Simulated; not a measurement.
BSi2NH7F at 8 levels of theory: results, times and hardware

BSi2NH7F (SMILES B[SiH2]N[SiH2]F) has 12 atoms, and is taken here as neutral and with spin multiplicity 1. A run at the CCSD(T)/def2-TZVPP level (275 basis functions) took 3.0 min, on 4 threads of an Arm Neoverse V1.

Neighbour distances include: Si–F 1.64 Å, Si–N 1.69 to 1.76 Å, B–Si 2.02 Å, Si–H 1.48 to 1.49 Å. Single points, run with an electronic-structure code. Hardware for each run: 4 threads of an Arm Neoverse V1.

Method     Basis                       Energy (hartree)  Correlation energy (hartree)  HOMO–LUMO gap (eV)  Dipole (D)  Wall time  Notes
PBE-D4     def2-TZVPP (275 functions)  −762.29703        –                             4.20                2.45        3.0 s      also forces
r²SCAN-D4  def2-TZVPP (275 functions)  −762.66897        –                             4.87                2.46        5.5 s      also forces
B3LYP-D4   def2-TZVPP (275 functions)  −762.88168        –                             6.14                2.45        5.5 s      also forces
PBE0-D4    def2-TZVPP (275 functions)  −762.37153        –                             6.54                –           3.5 s
ωB97X-V    def2-TZVPP (275 functions)  −762.66691        –                             11.14               –           9.5 s
B2PLYP     def2-TZVPP (275 functions)  −762.44528        –                             –                   –           6.5 s      13 frozen orbitals
MP2        def2-QZVPP (521 functions)  −761.60261        −0.87551                      –                   –           26 s       13 frozen orbitals
CCSD(T)    def2-TZVPP (275 functions)  −761.59278        −0.89328                      –                   –           3.0 min    13 frozen orbitals

At the same numerical settings on the same kind of machine, r²SCAN-D4/def2-TZVPP took about 1.9 times as long as PBE-D4/def2-TZVPP, and B3LYP-D4/def2-TZVPP about 1.9 times. No ratio to PBE-D4/def2-TZVPP is drawn for the other higher levels, since the runs differ in settings.

The CCSD(T)/def2-TZVPP run was launched with:
    dft run in.yaml --threads 4 --pin off --events-out ev --progress --plain --max-ram 10444MiB

Times are wall-clock times, each measured once on a shared host, where other jobs can slow it. The times of the program are those of a development build of December 2026. Unless noted, its times include a search for a lower state from other starts. The results hold for the settings shown, and need not be converged.
